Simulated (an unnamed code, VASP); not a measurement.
# How long does HSE06 take for TiC63?

The system is a supercell of composition TiC63. A run at the HSE06 level (64 atoms, 1×1×1 shifted k mesh) took 50 s in the unnamed code, on 7 threads of an Arm Neoverse V2.

Cell: 64 atoms, edges of 7.108 Å, angles of 90°, 5.61 Å³ per atom. Single points with forces, populations and analysis of states, computed with the unnamed code. Settings: a 1×1×1 shifted k mesh; no spin polarisation; symmetry off. Hardware for each run: 7 threads of an Arm Neoverse V2.
- r²SCAN (plane waves to 500 eV with PAW): 11 s; gap 4.14 eV, largest force 0.333 eV/Å
- HSE06 (plane waves to 420 eV with PAW): 50 s; largest force 0.359 eV/Å

No ratio is drawn from the two times, since the runs differ in settings. At one k point in this cell, the results of HSE06 may be off.

The cell is the same as above. Single point with forces, stress and populations, computed with VASP 6.6.1. Settings: plane waves to 520 eV with PAW (C, Ti_sv); a 1×1×1 shifted k mesh; spin-polarised; symmetry off. PBEsol result: gap 3.15 eV, pressure 14.8 GPa, largest force 0.181 eV/Å.

The HSE06 run was launched with `dft run in.yaml --threads 7 --pin off --max-ram 13300MiB --runs-dir r --events-out ev --progress --plain`.

Each time is the wall time of a single run on a shared host, where other jobs can slow it. The unnamed code was a development build of December 2026, and later builds may differ in speed. Gaps lie between the cell's highest filled and lowest empty level on the k mesh. The 1×1×1 mesh is coarse, and a denser one would cost more. Results belong to these settings; their convergence is not shown here.
